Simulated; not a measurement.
# What r²SCAN and CCSD(T) cost for C5H11BO

C5H11BO (SMILES BC1CCC(O)C1) has 18 atoms, and is taken here as neutral and with spin multiplicity 1. A run at the CCSD(T)/def2-SVP level (153 basis functions) finished in 1.7 min, on 2 threads of an Intel Xeon at 2.5 GHz (Skylake/Cascade Lake).

Neighbour distances include: C–O 1.41 Å, C–C 1.53 to 1.55 Å, B–C 1.55 Å, O–H 0.96 Å. Single points, computed with an electronic-structure code. Each one ran with 2 threads of an Intel Xeon at 2.5 GHz (Skylake/Cascade Lake).
- MP2 (def2-TZVPP, 371 functions; 7 frozen orbitals): 34 s; energy −296.56601 hartree, correlation energy −1.19438 hartree
- CCSD(T) (def2-SVP, 153 functions; 7 frozen orbitals): 1.7 min; energy −296.11940 hartree, correlation energy −1.07749 hartree

No cost ratio is given, since the runs differ in settings.

Another geometry was used too. Neighbour distances include: C–O 1.41 Å, C–C 1.53 to 1.54 Å, B–C 1.57 Å, O–H 0.96 Å. Single point, run with an electronic-structure code. Settings: def2-SVP (153 functions); no search from other starts. r²SCAN-D4 took 6.6 s on 2 threads of an Intel Xeon at 2.5 GHz (Skylake/Cascade Lake). Result: energy −296.78951 hartree, HOMO–LUMO gap 4.20 eV.

The CCSD(T)/def2-SVP run was launched with `dft run input.yaml --threads 2 --pin off --max-ram 5220MiB --events-out events.jsonl --progress --plain --runs-dir runs`.

Each time is the wall time of a single run on a shared host, where other jobs can slow it. The times of the program are those of a development build of December 2026. Unless noted, its times include a search for a lower state from other starts. The results hold for the settings shown, and need not be converged.
